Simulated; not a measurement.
# How long does CCSD(T) take for CuSbH3?

CuSbH3 (SMILES [Cu+].[SbH3]) has 5 atoms, and is taken here with a charge of +1 and with spin multiplicity 1. A run at the CCSD(T)/def2-TZVPPD level (174 basis functions) needed 13 s, on 4 threads of an Intel Xeon Platinum 8488C (Sapphire Rapids). Every run below took under a minute.

Neighbour distances: Sb–H 1.68 Å. No bond of normal length joins Cu and SbH3, which come within 3.72 Å. Single points, computed with an electronic-structure code. Settings: def2-TZVPPD (174 functions); core potential. Each run used 4 threads of an Intel Xeon Platinum 8488C (Sapphire Rapids).

| Method | Energy (hartree) | Correlation energy (hartree) | HOMO–LUMO gap (eV) | Wall time | Notes |
| --- | --- | --- | --- | --- | --- |
| PBE-D4 | −1882.00592 | – | – | 1.0 s |  |
| r²SCAN-D4 | −1882.33077 | – | – | 1.9 s |  |
| B3LYP-D4 | −1882.40561 | – | – | 1.4 s |  |
| PBE0-D4 | −1882.02561 | – | 3.22 | 1.5 s |  |
| ωB97M-V | −1882.12360 | – | – | 3.6 s |  |
| CCSD(T) | −1880.48733 | −0.79640 | – | 13 s | 13 frozen orbitals |

On like hardware and at like settings, r²SCAN-D4 took about 1.9 times as long as PBE-D4, ωB97M-V about 3.6 times and CCSD(T) about 13 times.

The CCSD(T) run was launched with `dft run in.yaml --threads 4 --pin off --events-out ev --progress --plain --max-ram 9574MiB`.

Each time is the wall time of a single run on a shared host, where other jobs can slow it. The times of the program are those of a development build of December 2026. Unless noted, its times include a search for a lower state from other starts. Results belong to these settings; their convergence is not shown here.
